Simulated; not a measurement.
# C3H10OSi3: results and run times by method

C3H10OSi3 (SMILES C#C[SiH]([SiH3])[SiH2]OC) has 17 atoms, and is taken here as neutral and with spin multiplicity 1. A run at the CCSD(T)/def2-SVP level (160 basis functions) finished in 2.9 min, on 2 threads of an AMD EPYC (Zen 3).

Neighbour distances include: Si–Si 2.35 Å, Si–O 1.67 Å, Si–C 1.84 Å, C–O 1.40 Å. Single points, run with an electronic-structure code. Each one ran with 2 threads of an AMD EPYC (Zen 3).
- MP2 (def2-TZVPP, 390 functions; 19 frozen orbitals): 94 s; energy −1062.25024 hartree, correlation energy −1.08228 hartree
- CCSD(T) (def2-SVP, 160 functions; 19 frozen orbitals): 2.9 min; energy −1061.61971 hartree, correlation energy −0.98809 hartree

No cost ratio is given, since the runs differ in settings.

Another geometry was used too. Neighbour distances include: Si–Si 2.30 to 2.33 Å, Si–O 1.63 Å, Si–C 1.86 Å, C–O 1.39 Å. Single point, run with an electronic-structure code. Settings: def2-SVP (160 functions); no search from other starts. r²SCAN-D4 took 13 s on 2 threads of an AMD EPYC (Zen 3). Result: energy −1063.37020 hartree, HOMO–LUMO gap 5.49 eV.

The CCSD(T)/def2-SVP run was launched with `dft run input.yaml --threads 2 --pin off --max-ram 5220MiB --events-out events.jsonl --progress --plain --runs-dir runs`.

Times are wall-clock times, each measured once on a shared host, where other jobs can slow it. The times of the program are those of a development build of December 2026. Unless noted, its times include a search for a lower state from other starts. The results hold for the settings shown, and need not be converged.
